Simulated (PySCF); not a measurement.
# How long does r²SCAN take for TbH4S4?

TbH4S4 has 9 atoms, and is taken here with a charge of −1 and with spin multiplicity 1. A run at the r²SCAN level (125 basis functions) took 13 s in PySCF, on 2 threads of an Arm Neoverse V2, building on an earlier run. Every run below took under a minute.

Neighbour distances: Tb–S 2.66 Å, S–H 1.36 Å. Single points with forces, run with PySCF 2.14.0. Settings: Tb lcecp-1-SVP with ECP54, S def2-SVP, H def2-SVP (125 functions); density fitting; 8 f electrons in the core, outside the multiplicity; started from an earlier run. Each run used 2 threads of an Arm Neoverse V2.

| Method | Energy (hartree) | HOMO–LUMO gap (eV) | Wall time |
| --- | --- | --- | --- |
| M06-L | −1631.49361 | 4.90 | 15 s |
| r²SCAN | −1631.38811 | 4.89 | 13 s |

No ratio is drawn from the two times, because of a start from an earlier run.

The r²SCAN run was launched with `OMP_NUM_THREADS=2 python run.py`.

Times are wall-clock times, each measured once on a host shared with other jobs, which makes it rough. The results hold for the settings shown, and need not be converged.
